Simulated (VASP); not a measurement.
# What PBE and r²SCAN cost for Ru5B3

The system is a crystal of composition Ru5B3. A run at the r²SCAN level (16 atoms, 6×6×6 k mesh) needed 22 min in VASP, with 1 MPI rank on an AMD EPYC (Zen 5).

Cell: 16 atoms, space group P6_3/mcm, edges of 6.304, 6.304 and 5.107 Å, angles of 90°, 90° and 120°, 10.99 Å³ per atom. Single points with forces, stress and fields on a grid, run with VASP 6.6.1. Settings: a 6×6×6 k mesh; no spin polarisation.

| Method | Basis | Gap (eV) | Pressure (GPa) | Largest force (eV/Å) | Wall time | Hardware |
| --- | --- | --- | --- | --- | --- | --- |
| PBE | PAW (B, Ru_pv), 500 eV | none | 0.0 | 0.007 | 8.0 min | 1 MPI rank, Intel Xeon |
| r²SCAN | PAW (B, Ru_pv), 550 eV | none | −3.9 | 0.053 | 22 min | 1 MPI rank, AMD EPYC (Zen 5) |

No ratio is drawn from the two times, since the runs differ in hardware and settings. The time of r²SCAN includes a first step with PBE, which took 7.4 min.

Each step of the r²SCAN run was launched with `mpirun -np 1 vasp_std > vasp.out`.

Times are wall-clock times, each measured once on a host shared with other jobs, which makes it rough. Results belong to these settings; their convergence is not shown here.
